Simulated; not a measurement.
# The cost of calculations on C3H5N3

C3H5N3 (SMILES Nc1ccn[nH]1) has 11 atoms, and is taken here as neutral and with spin multiplicity 1. A geometry optimisation at the PBE0-D4/def2-TZVPP level (256 basis functions) took 24 s, on 4 threads of an AMD EPYC 9R45 (Zen 5). Every run below took under a minute.

Neighbour distances at the start include: N–N 1.36 Å, C–N 1.34 to 1.39 Å, C–C 1.40 to 1.42 Å, N–H 1.02 to 1.03 Å. Geometry optimisations, computed with an electronic-structure code.

| Method | Basis | Energy (hartree) | Dipole (D) | Wall time | Hardware |
| --- | --- | --- | --- | --- | --- |
| PBE-D4 | def2-SVP (109 functions) | −281.03281 | 3.70 | 8.6 s | 4 threads, AMD EPYC 7R43 (Zen 3) |
| HF | 6-31G* (100 functions) | −279.82221 | 3.39 | 11 s | 4 threads, AMD EPYC 7R43 (Zen 3) |
| PBE0-D4 | def2-TZVPP (256 functions) | −281.35590 | 3.47 | 24 s | 4 threads, AMD EPYC 9R45 (Zen 5) |

No ratio to PBE-D4/def2-SVP is drawn for PBE0-D4/def2-TZVPP, since the runs differ in hardware and settings.

The PBE0-D4/def2-TZVPP run was launched with `dft run input.yaml --threads 4 --pin off --max-ram 10240MiB --backend cpu --events-out ev --progress --plain --runs-dir out`.

Each time is the wall time of a single run on a shared host, where other jobs can slow it. The program was a development build of December 2026, and later builds may differ in speed. Unless noted, its times include a search for a lower state from other starts. Results belong to these settings; their convergence is not shown here.
